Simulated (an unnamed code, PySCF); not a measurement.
# C4H5B at 8 levels of theory: results, times and hardware

C4H5B (SMILES BC(=C)C#C) has 10 atoms, and is taken here as neutral and with spin multiplicity 1. A run at the MP2/def2-TZVPP level (225 basis functions) finished in the unnamed code, on 2 threads of an Intel Xeon 6975P-C (Granite Rapids).

Neighbour distances: C–C 1.21 to 1.43 Å, B–C 1.55 Å, C–H 1.07 to 1.10 Å, B–H 1.21 Å. NMR calculations, computed with PySCF 2.14.0 (with in-house routines). Settings: pcSseg-2 (250 functions); density fitting. Hardware for each run: 1 thread of an AMD EPYC 9R45 (Zen 5).

| Method | Mean C shielding (ppm) | Mean H shielding (ppm) | HOMO–LUMO gap (eV) | Wall time |
| --- | --- | --- | --- | --- |
| LDA | 46.3 | 24.30 | 2.98 | 16 s |
| PBE | 52.5 | 24.89 | 3.04 | 18 s |
| B3LYP | 53.5 | 25.26 | 4.57 | 11 s |
| B97-2 | 60.3 | 25.22 | 4.74 | 11 s |
| PBE0 | 57.4 | 24.99 | 4.99 | 10 s |

On like hardware and at like settings, PBE0 took about 0.57 times as long as PBE. A ratio under one can come from fewer iterations or a quieter host.

Another geometry was used too. Neighbour distances: C–C 1.21 to 1.43 Å, B–C 1.55 Å, C–H 1.07 to 1.10 Å, B–H 1.20 to 1.21 Å. Single points, run with the unnamed code. Hardware for each run: 2 threads of an Intel Xeon 6975P-C (Granite Rapids).

| Method | Basis | Energy (hartree) | Correlation energy (hartree) | Notes |
| --- | --- | --- | --- | --- |
| MP2 | def2-TZVPP (225 functions) | −179.74442 | −0.71520 | 5 frozen orbitals |
| CCSD(T) | def2-SVP (95 functions) | −179.49310 | −0.66231 | 5 frozen orbitals |

Another geometry was used too. Neighbour distances: C–C 1.20 to 1.42 Å, B–C 1.55 Å, C–H 1.05 to 1.08 Å, B–H 1.17 Å. Single point, computed with the unnamed code. Settings: def2-SVP (95 functions); no search from other starts. r²SCAN-D4 result: energy −179.90818 hartree, HOMO–LUMO gap 3.41 eV.

The MP2/def2-TZVPP run was launched with `dft run input.yaml --threads 2 --pin off --max-ram 5220MiB --events-out events.jsonl --progress --plain --runs-dir runs`.

Times are wall-clock times, each measured once on a host shared with other jobs, which makes it rough. Results belong to these settings; their convergence is not shown here.
